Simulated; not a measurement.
# Timings for Mo31S64: PBE, HSE06 and more

The system is a supercell of composition Mo31S64 with a charge of −1 per cell. A run at the HSE06 level (95 atoms, 1×1×1 shifted k mesh) needed 99 s, on one NVIDIA H100 GPU and 4 threads of an AMD EPYC 7R13 (Zen 3), building on an earlier run.

Cell: 95 atoms, edges of 12.489, 12.489 and 12.083 Å, angles of 90°, 90° and 120°, 17.18 Å³ per atom. Single points with forces, computed with an electronic-structure code. Settings: spin-polarised; total moment held. Each one ran with one NVIDIA H100 GPU and 4 threads of an AMD EPYC 7R13 (Zen 3).

| Method | Basis | k mesh | Gap (eV) | Largest force (eV/Å) | Net moment (μB) | Wall time | Notes |
| --- | --- | --- | --- | --- | --- | --- | --- |
| PBE | PAW (an earlier set), 420 eV | 2×2×2 shifted | 0.10 | 0.105 | 3.00 | 40 s | started from an earlier run; also populations, field gradients and analysis of states |
| r²SCAN | PAW (an earlier set), 500 eV | 1×1×1 shifted | 0.36 | 0.218 | 3.00 | 6.6 s |  |
| HSE06 | PAW (an earlier set), 420 eV | 1×1×1 shifted | – | 0.571 | – | 99 s | started from an earlier run; also populations, field gradients and analysis of states |

No ratio to PBE is drawn for r²SCAN or HSE06, since the runs differ in settings. At one k point in this cell, the results of HSE06 may be off.

Times are wall-clock times, each measured once on a shared host, where other jobs can slow it. Other jobs may have used the GPU too. The program was a development build of December 2026, and later builds may differ in speed. With spin, its times can include a search for a lower state. Gaps lie between the cell's highest filled and lowest empty level on the k mesh. Results belong to these settings; their convergence is not shown here.
